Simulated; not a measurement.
# CuInSe2: results and run times by method

The system is a periodic cell of composition CuInSe2. A run at the HSE06 level (64 atoms, 1×1×1 shifted k mesh) finished in 1.9 min, on one NVIDIA H100 GPU and 4 threads of an AMD EPYC 7R13 (Zen 3). Every run below took under five minutes.

Cell: 64 atoms, space group I-42d, edges of 11.525, 11.525 and 11.596 Å, angles of 90°, 24.07 Å³ per atom. Single points with forces, populations and analysis of states, computed with an electronic-structure code. Settings: a 1×1×1 shifted k mesh; no spin polarisation; symmetry off. Each run used one NVIDIA H100 GPU and 4 threads of an AMD EPYC 7R13 (Zen 3).
- PBEsol (plane waves to 420 eV with PAW; also stress): 16 s; gap 0.87 eV, largest force 0.106 eV/Å
- r²SCAN (plane waves to 500 eV with PAW): 23 s; gap 1.14 eV, largest force 0.222 eV/Å
- HSE06 (plane waves to 420 eV with PAW): 1.9 min; gap 1.85 eV, largest force 0.515 eV/Å

No ratio to PBEsol is drawn for r²SCAN or HSE06, since the runs differ in settings. From PBEsol to HSE06 the gap goes from 0.87 to 1.85 eV.

The HSE06 run was launched with `dft run in.yaml --threads 4 --pin off --max-ram 38950MiB --runs-dir r --events-out ev --progress --plain --backend cuda --devices 0, --max-vram 37GiB`.

Times are wall-clock times, each measured once on a host shared with other jobs, which makes it rough. Other jobs may have used the GPU too. The program was a development build of December 2026, and later builds may differ in speed. Gaps are read on the k mesh, which can miss the band edges. Results belong to these settings; their convergence is not shown here.
